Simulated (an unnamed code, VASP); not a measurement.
# Timings for LaCuO2: PBE, HSE06 and more

The system is a crystal of composition LaCuO2. A run at the HSE06 level (4 atoms, 6×6×4 k mesh) needed 3.4 min in the unnamed code, on 2 threads of an Arm Neoverse N1.

Cell: 4 atoms, space group P4/mmm, edges of 3.563, 3.563 and 4.581 Å, angles of 90°, 14.54 Å³ per atom. Single points with forces, stress and bands on a path, computed with the unnamed code. Settings: no spin polarisation. Each run used 2 threads of an Arm Neoverse N1.

| Method | Basis | k mesh | Gap (eV) | Pressure (GPa) | Wall time | Notes |
| --- | --- | --- | --- | --- | --- | --- |
| PBE | PAW, 420 eV | 8×8×6 | none | 2.3 | 8.1 s | also fields on a grid |
| r²SCAN | PAW, 500 eV | 8×8×6 | none | 0.0 | 16 s |  |
| HSE06 | PAW, 420 eV | 6×6×4 | 1.16 | 0.1 | 3.4 min |  |
| PBE0 | PAW, 420 eV | 6×6×4 | 1.87 | 0.1 | 3.5 min |  |

No ratio to PBE is drawn for r²SCAN, HSE06 or PBE0, since the runs differ in settings.

The starting cell is the same as above. Relaxation of cell and atoms, computed with VASP 6.6.1. Settings: plane waves to 600 eV with PAW (Cu, La, O); a 4×4×4 k mesh; no spin polarisation. HSE06 result: relaxed volume 14.52 Å³/atom, gap 1.12 eV.

HSE06 includes a first relaxation with PBE.

Starting cell: 4 atoms, space group P4/mmm, edges of 3.593, 3.593 and 4.595 Å, angles of 90°, 14.83 Å³ per atom. Relaxations of cell and atoms, run with the unnamed code. Settings: a 6×6×6 k mesh; no spin polarisation. Hardware for each run: 2 threads of an Arm Neoverse N1.

| Method | Basis | Relaxed volume (Å³/atom) | Gap (eV) | Wall time |
| --- | --- | --- | --- | --- |
| PBEsol | PAW, 420 eV | 14.15 | none | 28 s |
| r²SCAN | PAW, 500 eV | 14.54 | none | 50 s |

The HSE06 (unnamed code) run was launched with `dft run input.yaml --threads 2 --pin off --max-ram 2211MiB --backend cpu --events-out ev --progress --plain --runs-dir out`.

Times are wall-clock times, each measured once on a shared host, where other jobs can slow it. The unnamed code was a development build of December 2026, and later builds may differ in speed. Gaps are read on the k mesh, which can miss the band edges. The results hold for the settings shown, and need not be converged.
